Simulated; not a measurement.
# MgVFeP4O14: results and run times by method

The system is a periodic cell of composition MgVFeP4O14. A run at the r²SCAN level (21 atoms, 4×3×3 k mesh) finished in 19 min, on 2 threads of an Arm Neoverse N1.

Cell: 21 atoms, space group P1, edges of 5.064, 7.053 and 8.160 Å, angles of 90.2°, 90.2° and 106.1°, 13.33 Å³ per atom. Single points with forces, stress, populations and field gradients, computed with an electronic-structure code. Settings: a 4×3×3 k mesh; spin-polarised. Hardware for each run: 2 threads of an Arm Neoverse N1.
- PBE (plane waves to 420 eV with PAW): 6.1 min; gap 0.04 eV, pressure −0.2 GPa, largest force 0.016 eV/Å, net moment 3.00 μB
- r²SCAN (plane waves to 500 eV with PAW): 19 min; gap 0.25 eV, pressure −5.2 GPa, net moment 3.00 μB

No ratio is drawn from the two times, since the runs differ in settings.

The r²SCAN run was launched with `dft run input.yaml --threads 2 --pin off --max-ram 5120MiB --backend cpu --events-out ev --progress --plain --runs-dir out`.

Each time is the wall time of a single run on a host shared with other jobs, which makes it rough. The times of the program are those of a development build of December 2026. With spin, its times can include a search for a lower state. Gaps are read on the k mesh, which can miss the band edges. Some runs may not have reached the lowest state. The results hold for the settings shown, and need not be converged.
